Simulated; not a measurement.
# C4H9NSeSi: results and run times by method

C4H9NSeSi (SMILES CC1=CCN[SiH]1[SeH]) has 16 atoms, and is taken here as neutral and with spin multiplicity 1. A run at the CCSD(T)/def2-SVP level (165 basis functions) needed 72 s, on 4 threads of an Arm Neoverse V1. Every run below took under five minutes.

Neighbour distances include: Si–Se 2.31 Å, Si–N 1.73 Å, Si–C 1.87 Å, C–N 1.45 Å. Single points, run with an electronic-structure code. Hardware for each run: 4 threads of an Arm Neoverse V1.
- MP2 (def2-TZVPP, 371 functions; 19 frozen orbitals): 15 s; energy −2901.33363 hartree, correlation energy −1.25923 hartree
- CCSD(T) (def2-SVP, 165 functions; 19 frozen orbitals): 72 s; energy −2900.57602 hartree, correlation energy −1.13842 hartree

No ratio is drawn from the two times, since the runs differ in settings.

Another geometry was used too. Neighbour distances include: Si–Se 2.31 Å, Si–N 1.71 Å, Si–C 1.87 Å, C–N 1.44 Å. Single point, run with an electronic-structure code. Settings: def2-SVP (165 functions); no search from other starts. r²SCAN-D4 took 2.6 s on 4 threads of an Arm Neoverse V1. Result: energy −2902.98203 hartree.

The CCSD(T)/def2-SVP run was launched with `dft run input.yaml --threads 4 --pin off --max-ram 7830MiB --events-out events.jsonl --progress --plain --runs-dir runs`.

Times are wall-clock times, each measured once on a shared host, where other jobs can slow it. The times of the program are those of a development build of December 2026. Unless noted, its times include a search for a lower state from other starts. Results belong to these settings; their convergence is not shown here.
